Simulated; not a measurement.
# C3H10O3SZr: results and run times by method

C3H10O3SZr has 18 atoms, and is taken here as neutral and with spin multiplicity 1. A run at the CCSD(T)/def2-TZVPP level finished in 16 s, on one NVIDIA H100 GPU and 4 threads of an AMD EPYC 7R13 (Zen 3). Every run below took under a minute.

Neighbour distances include: Zr–S 2.49 Å, Zr–O 1.91 to 1.92 Å, C–O 1.38 Å, S–H 1.35 Å. Single points, run with an electronic-structure code. Settings: def2-TZVPP; core potential.

| Method | Energy (hartree) | Dipole (D) | Wall time | Hardware | Notes |
| --- | --- | --- | --- | --- | --- |
| LDA | −787.41677 | 3.32 | 1.9 s | 8 threads, Intel Xeon 6975P-C (Granite Rapids) | also forces |
| PBE-D4 | −791.09001 | 3.26 | 2.5 s | 8 threads, Intel Xeon 6975P-C (Granite Rapids) | also forces |
| B97M-V | −791.48243 | 3.20 | 8.6 s | 8 threads, Intel Xeon 6975P-C (Granite Rapids) | also forces |
| r²SCAN-D4 | −791.45679 | 3.31 | 3.9 s | 8 threads, Intel Xeon 6975P-C (Granite Rapids) | also forces |
| B3LYP-D4 | −791.70997 | 3.27 | 5.7 s | 8 threads, Intel Xeon 6975P-C (Granite Rapids) | also forces |
| PBE0-D4 | −791.10770 | 3.28 | 5.4 s | 8 threads, Intel Xeon 6975P-C (Granite Rapids) | also forces |
| ωB97M-V | −791.39190 | 3.33 | 9.7 s | 8 threads, Intel Xeon 6975P-C (Granite Rapids) | also forces |
| PBE-QIDH | −790.90730 | – | 6.3 s | 8 threads, Intel Xeon 6975P-C (Granite Rapids) |  |
| MP2 | −790.23187 | – | 5.2 s | 8 threads, Intel Xeon 6975P-C (Granite Rapids) |  |
| CCSD(T) | −790.35743 | – | 16 s | 1 × NVIDIA H100 + 4 threads, AMD EPYC 7R13 (Zen 3) |  |

On like hardware and at like settings, r²SCAN-D4 took about 1.5 times as long as PBE-D4, and ωB97M-V about 3.8 times. No ratio to PBE-D4 is drawn for PBE-QIDH, MP2 or CCSD(T), since the runs differ in hardware or settings.

The MP2 run was launched with `dft run input.yaml --threads 8 --pin off --max-ram 18432MiB --backend cpu --events-out ev --progress --plain --runs-dir out`.

Each time is the wall time of a single run on a host shared with other jobs, which makes it rough. Other jobs may have used the GPU too. The times of the program are those of a development build of December 2026. Unless noted, its times include a search for a lower state from other starts. Results belong to these settings; their convergence is not shown here.
